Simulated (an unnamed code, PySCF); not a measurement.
# Timings for C2H4F2O2Si: PBE, CCSD(T) and more

C2H4F2O2Si (SMILES F[SiH](F)OC1CO1) has 11 atoms, and is taken here as neutral and with spin multiplicity 1.

Neighbour distances include: Si–F 1.60 to 1.61 Å, Si–O 1.65 Å, C–O 1.37 to 1.43 Å, C–C 1.46 Å. NMR calculations, run with PySCF 2.14.0 (with in-house routines). Settings: pcSseg-1 (146 functions); density fitting. Each run used 1 thread of an Intel Xeon at 2.5 GHz.

| Method | Mean C shielding (ppm) | Mean H shielding (ppm) | HOMO–LUMO gap (eV) | Wall time |
| --- | --- | --- | --- | --- |
| PBE | 117.0 | 27.46 | 7.36 | 56 s |
| PBE0 | 123.9 | 27.61 | 9.96 | 32 s |
| mPW1PW91 | 122.9 | 27.67 | 10.00 | 36 s |
| ωB97X-D | 124.0 | 27.73 | 13.80 | 43 s |

With matching settings and hardware, PBE0 took about 0.58 times as long as PBE. A ratio under one can come from fewer iterations or a quieter host.

Another geometry was used too. Neighbour distances include: Si–F 1.61 Å, Si–O 1.65 Å, C–O 1.38 to 1.44 Å, C–C 1.47 Å. Single points, run with the unnamed code. Each one ran with 2 threads of an Intel Xeon at 2.7 GHz.

| Method | Basis | Energy (hartree) | Correlation energy (hartree) | Notes |
| --- | --- | --- | --- | --- |
| MP2 | def2-TZVPP (284 functions) | −717.34892 | −1.40666 | 11 frozen orbitals |
| CCSD(T) | def2-SVP (122 functions) | −716.44714 | −1.15366 | 11 frozen orbitals |

Another geometry was used too. Neighbour distances include: Si–F 1.58 to 1.60 Å, Si–O 1.61 Å, C–O 1.36 to 1.41 Å, C–C 1.46 Å. Single point, run with the unnamed code. Settings: def2-SVP (122 functions); no search from other starts. r²SCAN-D4 result: energy −717.71190 hartree.

The CCSD(T)/def2-SVP run was launched with `dft run input.yaml --threads 2 --pin off --max-ram 4350MiB --events-out events.jsonl --progress --plain --runs-dir runs`.

Times are wall-clock times, each measured once on a shared host, where other jobs can slow it. The unnamed code was a development build of December 2026. The results hold for the settings shown, and need not be converged.
